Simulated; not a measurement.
The cost of calculations on C5H10Si2

C5H10Si2 (SMILES CC1=C([SiH3])C=C[SiH2]1) has 17 atoms, and is taken here as neutral and with spin multiplicity 1. A run at the r²SCAN-D4/def2-SVP level (156 basis functions) finished in 6.9 s, on 2 threads of an Intel Xeon at 2.5 GHz (Skylake/Cascade Lake). Every run below took under ten seconds.

Neighbour distances: Si–C 1.88 to 1.90 Å, C–C 1.34 to 1.49 Å, Si–H 1.46 to 1.47 Å, C–H 1.08 to 1.09 Å. Single points, run with an electronic-structure code. Each run used 2 threads of an Intel Xeon at 2.5 GHz (Skylake/Cascade Lake).

Method     Basis                     Energy (hartree)  HOMO–LUMO gap (eV)  Wall time  Notes
r²SCAN-D4  def2-SVP (156 functions)  −774.99101        3.28                6.9 s      no search from other starts
HF         STO-3G (53 functions)     −764.02635        –                   1.2 s

No ratio is drawn from the two times, since the runs differ in settings.

The r²SCAN-D4/def2-SVP run was launched with:
    dft run input.yaml --threads 2 --pin off --max-ram 5220MiB --events-out events.jsonl --progress --plain --runs-dir runs

Times are wall-clock times, each measured once on a host shared with other jobs, which makes it rough. The program was a development build of December 2026, and later builds may differ in speed. Unless noted, its times include a search for a lower state from other starts. The results hold for the settings shown, and need not be converged.
